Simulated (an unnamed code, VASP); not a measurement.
# Zn15Se16 at 2 levels of theory: results, times and hardware

The system is a supercell of composition Zn15Se16. A relaxation of the atoms at the r²SCAN level (31 atoms, 2×2×2 shifted k mesh) needed 7.0 min in the unnamed code, on 8 threads of an Intel Xeon Platinum 8488C (Sapphire Rapids).

Starting cell: 31 atoms, edges of 9.812 Å, angles of 109.5°, 23.46 Å³ per atom. Relaxation of the atoms, computed with the unnamed code. Further output: populations and fields on a grid. Settings: plane waves to 500 eV with PAW; a 2×2×2 shifted k mesh; spin-polarised. r²SCAN took 7.0 min on 8 threads of an Intel Xeon Platinum 8488C (Sapphire Rapids). Result: no gap, net moment 2.00 μB.

Another structure of this composition, at the start: 31 atoms, edges of 9.928 Å, angles of 109.5°, 24.30 Å³ per atom. Relaxation of the atoms, run with VASP 6.6.1. Settings: plane waves to 520 eV with PAW (Se, Zn); a 2×2×2 shifted k mesh; no spin polarisation; PBE, on one NVIDIA H100 GPU and 1 MPI rank on an Intel Xeon Platinum 8481C (Sapphire Rapids). Result: no gap.

The r²SCAN run was launched with `dft run input.yaml --threads 8 --pin off --max-ram 20480MiB --backend cpu --events-out ev --progress --plain --runs-dir out`.

Times are wall-clock times, each measured once on a shared host, where other jobs can slow it. The times of the unnamed code are those of a development build of December 2026. With spin, its times can include a search for a lower state. Some runs may not have reached the lowest state. Results belong to these settings; their convergence is not shown here.
